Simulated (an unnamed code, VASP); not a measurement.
# The cost of calculations on CuGa2

The system is a crystal of composition CuGa2. A run at the HSE06 level (3 atoms, 5×5×3 k mesh) needed 22 s in the unnamed code, on 2 threads of an Arm Neoverse V1.

Cell: 3 atoms, space group P4/mmm, edges of 2.830, 2.830 and 5.839 Å, angles of 90°, 15.59 Å³ per atom. Single points with forces and stress, computed with the unnamed code. Settings: no spin polarisation.
- PBE (plane waves to 420 eV with PAW; 14×14×8 mesh; also populations): 8.7 s on 1 thread of an Intel Xeon 6975P-C (Granite Rapids); no gap, pressure 1.3 GPa, largest force 0.982 eV/Å
- r²SCAN (plane waves to 500 eV with PAW; 14×14×8 mesh; also populations): 34 s on 1 thread of an Intel Xeon Platinum 8259CL (Cascade Lake); no gap, pressure −2.9 GPa, largest force 1.043 eV/Å
- HSE06 (plane waves to 420 eV with PAW; 5×5×3 mesh; also DOS): 22 s on 2 threads of an Arm Neoverse V1; no gap, pressure −1.1 GPa, largest force 1.220 eV/Å
- PBE0 (plane waves to 420 eV with PAW; 5×5×3 mesh; also DOS and fields on a grid): 24 s on 2 threads of an Arm Neoverse V1; no gap, pressure −1.5 GPa, largest force 1.235 eV/Å

No ratio to PBE is drawn for r²SCAN, HSE06 or PBE0, since the runs differ in hardware and settings. The forces show that the atoms are well away from equilibrium.

The starting cell is the same as above. Relaxations of cell and atoms, computed with VASP 6.6.1. Settings: no spin polarisation.
- PBE (plane waves to 520 eV with PAW (Cu, Ga_d); 12×12×6 mesh): relaxed volume 15.97 Å³/atom, no gap
- r²SCAN (plane waves to 660 eV with PAW (Cu, Ga_d); 11×11×6 mesh): relaxed volume 15.19 Å³/atom, no gap

The HSE06 run was launched with `dft run input.yaml --threads 2 --pin off --max-ram 5632MiB --backend cpu --events-out ev --progress --plain --runs-dir out`.

Times are wall-clock times, each measured once on a shared host, where other jobs can slow it. The unnamed code was a development build of December 2026, and later builds may differ in speed. Results belong to these settings; their convergence is not shown here.
